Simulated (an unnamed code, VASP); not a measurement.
# The cost of calculations on MgAlH4O2F5

The system is a periodic cell of composition MgAlH4O2F5. A run at the r²SCAN level (26 atoms, 5×5×5 k mesh) finished in 1.8 min in the unnamed code, on 1 thread of an Arm Neoverse V2.

Cell: 26 atoms, space group Imma, edges of 7.145 Å, angles of 119.5°, 86.4° and 124.7°, 9.55 Å³ per atom. Single points with forces, stress, populations and field gradients, computed with the unnamed code. Settings: a 5×5×5 k mesh; no spin polarisation. Hardware for each run: 1 thread of an Arm Neoverse V2.
- PBE (plane waves to 420 eV with PAW): 57 s; gap 5.88 eV, pressure 0.1 GPa, largest force 0.113 eV/Å
- r²SCAN (plane waves to 500 eV with PAW): 1.8 min; gap 6.64 eV, pressure −4.4 GPa, largest force 0.514 eV/Å

No ratio is drawn from the two times, since the runs differ in settings.

The cell is the same as above. Single point with forces, stress and field gradients, run with VASP 6.6.1. Settings: plane waves to 580 eV with PAW (Al, F, H, Mg, O); a 5×5×5 k mesh; no spin polarisation. r²SCAN result: gap 6.60 eV, pressure −4.9 GPa, largest force 0.369 eV/Å.

The r²SCAN (unnamed code) run was launched with `dft run input.yaml --threads 1 --pin off --max-ram 2560MiB --backend cpu --events-out ev --progress --plain --runs-dir out`.

Each time is the wall time of a single run on a host shared with other jobs, which makes it rough. The times of the unnamed code are those of a development build of December 2026. Gaps are read on the k mesh, which can miss the band edges. The results hold for the settings shown, and need not be converged.
